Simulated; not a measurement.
# How long does B3LYP take for Ga9Sb10H26?

Ga9Sb10H26 has 45 atoms, and is taken here with a charge of +2 and with spin multiplicity 2. A run at the B3LYP-D4/def2-TZVP level (1088 basis functions) finished in 22 s, on one NVIDIA H100 GPU and 11 threads of an AMD EPYC 7R13 (Zen 3), building on an earlier run. Every run below took under a minute.

Neighbour distances: Ga–Sb 2.63 to 2.75 Å, Sb–H 1.70 Å, Ga–H 1.55 to 1.58 Å. Single points, computed with an electronic-structure code. Settings: def2-TZVP (1088 functions); unrestricted; no search from other starts; density fitting; core potential. Each run used one NVIDIA H100 GPU and 11 threads of an AMD EPYC 7R13 (Zen 3).
- PBE-D4 (started from an earlier run): 12 s; energy −19739.07889 hartree
- B3LYP-D4 (started from an earlier run): 22 s; energy −19743.10875 hartree
- PBE0-D4: 22 s; energy −19739.57034 hartree

No ratio to PBE-D4 is drawn for B3LYP-D4 or PBE0-D4, because of different settings or a start from an earlier run.

The B3LYP-D4 run was launched with `dft run in.yaml --threads 11 --pin off --events-out ev --progress --plain --max-ram 110592MiB --backend cuda --devices 0, --max-vram 75GiB`.

Times are wall-clock times, each measured once on a shared host, where other jobs can slow it. The program was a development build of December 2026, and later builds may differ in speed. Results belong to these settings; their convergence is not shown here.
